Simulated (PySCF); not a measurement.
Timings for C2H6B2N4: CAM-B3LYP and PBE0

C2H6B2N4 (SMILES N#C[B-]1(C#N)[NH2+][BH2-][NH2+]1) has 14 atoms, and is taken here as neutral and with spin multiplicity 1. An NMR calculation at the PBE0/pcSseg-1 level (166 basis functions) finished in 15 s in PySCF, on 1 thread of an AMD EPYC 9R45 (Zen 5). Every run below took under a minute.

Neighbour distances include: C–N 1.15 Å, B–N 1.58 to 1.60 Å, B–C 1.55 Å, N–H 1.01 Å. NMR calculations with field gradients, computed with PySCF 2.14.0 (with in-house routines). Settings: pcSseg-1 (166 functions); density fitting. Each one ran with 1 thread of an AMD EPYC 9R45 (Zen 5).

Method     Mean C shielding (ppm)  Mean H shielding (ppm)  HOMO–LUMO gap (eV)  Wall time  Notes
CAM-B3LYP  55.0                    29.20                   11.30               15 s
PBE0       58.0                    29.11                   8.68                15 s       also fields on a grid

No ratio is drawn from the two times, since the runs differ in settings.

Times are wall-clock times, each measured once on a host shared with other jobs, which makes it rough. The results hold for the settings shown, and need not be converged.
